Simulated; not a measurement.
# What LDA and CCSD(T) cost for GaNH2Br

GaNH2Br (SMILES [NH2][Ga][Br]) has 5 atoms, and is taken here as neutral and with spin multiplicity 2. A run at the CCSD(T)/def2-TZVPP level (155 basis functions) took 2.1 min, on 4 threads of an Arm Neoverse V1.

Neighbour distances: Ga–Br 2.32 Å, Ga–N 1.83 Å, N–H 1.01 Å. Single points, run with an electronic-structure code. Settings: unrestricted. Each run used 4 threads of an Arm Neoverse V1.

| Method | Basis | Energy (hartree) | Correlation energy (hartree) | Dipole (D) | Wall time | Notes |
| --- | --- | --- | --- | --- | --- | --- |
| LDA | def2-TZVPP (155 functions) | −4547.99493 | – | – | 1.0 s |  |
| revPBE-D4 | def2-TZVPP (155 functions) | −4554.66895 | – | – | 2.0 s |  |
| B97M-V | def2-TZVPP (155 functions) | −4554.19080 | – | – | 9.0 s |  |
| r²SCAN-D4 | def2-TZVPP (155 functions) | −4554.98487 | – | 2.64 | 5.5 s | also forces |
| HF | ANO-RCC-VTZP (144 functions) | −4602.39392 | – | – | 4.7 s |  |
| CAM-B3LYP-D4 | def2-TZVPP (155 functions) | −4555.25980 | – | – | 3.7 s |  |
| HSE06-D4 | def2-TZVPP (155 functions) | −4554.42796 | – | – | 3.4 s |  |
| PBE0-D4 | def2-TZVPP (155 functions) | −4554.42668 | – | – | 3.1 s |  |
| PBE-QIDH | def2-TZVPP (155 functions) | −4553.76882 | – | – | 4.8 s | 19 frozen orbitals |
| MP2 | def2-QZVPP (295 functions) | −4552.72856 | −1.26839 | – | 17 s | 19 frozen orbitals |
| RPA@PBE | def2-TZVPP (155 functions) | −4552.36514 | −1.05580 | – | 3.6 s | 19 frozen orbitals |
| CCSD(T) | def2-TZVPP (155 functions) | −4552.09127 | −0.72347 | – | 2.1 min | 19 frozen orbitals |

No ratio to LDA/def2-TZVPP is drawn for the higher levels, because of different settings or searches for a lower state.

The CCSD(T)/def2-TZVPP run was launched with `dft run in.yaml --threads 4 --pin off --events-out ev --progress --plain --max-ram 10444MiB`.

Each time is the wall time of a single run on a host shared with other jobs, which makes it rough. The program was a development build of December 2026, and later builds may differ in speed. Unless noted, its times include a search for a lower state from other starts. The results hold for the settings shown, and need not be converged.
